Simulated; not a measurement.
# Timings for B6Sb6: PBE and PBE0

B6Sb6 has 12 atoms, and is taken here with a charge of +1 and with spin multiplicity 2. A run at the PBE0-D4/def2-SVP level (240 basis functions) needed 56 s, on 4 threads of an Arm Neoverse V2. Every run below took under a minute.

Neighbour distances: Sb–Sb 2.88 to 3.07 Å, B–Sb 2.24 to 2.76 Å, B–B 1.58 to 1.92 Å. Single points, run with an electronic-structure code. Settings: def2-SVP (240 functions); unrestricted; no search from other starts; core potential. Hardware for each run: 4 threads of an Arm Neoverse V2.

| Method | Energy (hartree) | Wall time | Notes |
| --- | --- | --- | --- |
| PBE-D4 | −1590.17150 | 19 s | started from an earlier run |
| PBE0-D4 | −1590.23143 | 56 s |  |

No cost ratio is given, since the runs differ in settings.

The PBE0-D4 run was launched with `dft run in.yaml --threads 4 --pin off --events-out ev --progress --plain --max-ram 6963MiB`.

Each time is the wall time of a single run on a shared host, where other jobs can slow it. The program was a development build of December 2026, and later builds may differ in speed. The results hold for the settings shown, and need not be converged.
